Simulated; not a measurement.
# The cost of calculations on BeBH

BeBH has 3 atoms, and is taken here with a charge of +1 and with spin multiplicity 2. A run at the CCSDT(Q)/cc-pVTZ level (74 basis functions) needed 88 s, on 1 thread of an Intel Xeon at 2.7 GHz. Every run below took under five minutes.

Neighbour distances: Be–B 1.81 Å, B–H 1.19 Å. Single points, computed with an electronic-structure code.

| Method | Basis | Energy (hartree) | Correlation energy (hartree) | Wall time | Hardware | Notes |
| --- | --- | --- | --- | --- | --- | --- |
| BLYP | cc-pVTZ (74 functions) | −39.72544 | – | 6.0 s | 1 thread, Intel Xeon at 2.7 GHz | unrestricted |
| PBE | cc-pVTZ (74 functions) | −39.65657 | – | 4.6 s | 1 thread, Intel Xeon at 2.7 GHz | unrestricted |
| B97M-V | cc-pVTZ (74 functions) | −39.76894 | – | 17 s | 1 thread, Intel Xeon at 2.7 GHz | unrestricted |
| r²SCAN | cc-pVTZ (74 functions) | −39.70686 | – | 9.5 s | 1 thread, Intel Xeon at 2.7 GHz | unrestricted; also forces |
| HF | cc-pVTZ (74 functions) | −39.50399 | – | 1.4 s | 1 thread, Intel Xeon at 2.7 GHz | unrestricted |
| B3LYP | cc-pVTZ (74 functions) | −39.74970 | – | 5.5 s | 1 thread, Intel Xeon at 2.7 GHz | unrestricted |
| PBE0 | cc-pVTZ (74 functions) | −39.66947 | – | 6.0 s | 1 thread, Intel Xeon at 2.7 GHz | unrestricted; also forces |
| ωB97M-V | cc-pVTZ (74 functions) | −39.71260 | – | 11 s | 1 thread, Intel Xeon at 2.7 GHz | unrestricted; also forces |
| B2PLYP | cc-pVTZ (74 functions) | −39.69034 | – | 7.0 s | 1 thread, Intel Xeon at 2.7 GHz | 2 frozen orbitals; unrestricted |
| MP2 | def2-SVP (28 functions) | −39.51326 | −0.05751 | 0.85 s | 1 thread, Intel Xeon at 2.7 GHz | 2 frozen orbitals; restricted open-shell; also forces |
| RPA@PBE | cc-pVTZ (74 functions) | −39.70174 | −0.21814 | 8.0 s | 1 thread, Intel Xeon at 2.7 GHz | 2 frozen orbitals; unrestricted |
| FIC-NEVPT4(SD)(3,5) | def2-SVP (28 functions) | −39.53330 | – | 1.8 s | 1 thread, Intel Xeon at 2.7 GHz | frozen core; restricted open-shell; density fitting |
| CCSD(T) | cc-pVTZ (74 functions) | −39.60564 | −0.11158 | 75 s | 1 thread, Intel Xeon at 2.7 GHz | 2 frozen orbitals; unrestricted; also forces |
| CCSD(T) | def2-QZVPP (123 functions) | −39.61125 | −0.11525 | 18 s | 4 threads, Arm Neoverse N1 | 2 frozen orbitals; unrestricted |
| CCSDT | cc-pVDZ (33 functions) | −39.58190 | −0.08405 | 3.6 s | 1 thread, AMD EPYC 9B45 (Zen 5) | 2 frozen orbitals; restricted open-shell; also forces |
| CCSDT(Q) | cc-pVTZ (74 functions) | −39.60655 | −0.11249 | 88 s | 1 thread, Intel Xeon at 2.7 GHz | 2 frozen orbitals; unrestricted |
| full CI | cc-pVDZ (33 functions) | −39.58366 | – | 5.5 s | 1 thread, AMD EPYC 9B45 (Zen 5) | 2 frozen orbitals; restricted open-shell |

No ratio to PBE/cc-pVTZ is drawn for the higher levels, because of different hardware or settings or searches for a lower state. Some correlated runs don't start from the lowest Hartree–Fock determinant. CCSDT(Q)/cc-pVTZ lies 0.91 millihartree below CCSD(T)/cc-pVTZ.

The CCSDT(Q)/cc-pVTZ run was launched with `dft run in.yaml --threads 1 --pin off --events-out ev --progress --plain --max-ram 2393MiB`.

Each time is the wall time of a single run on a host shared with other jobs, which makes it rough. The program was a development build of December 2026, and later builds may differ in speed. Unless noted, its times include a search for a lower state from other starts. The results hold for the settings shown, and need not be converged.
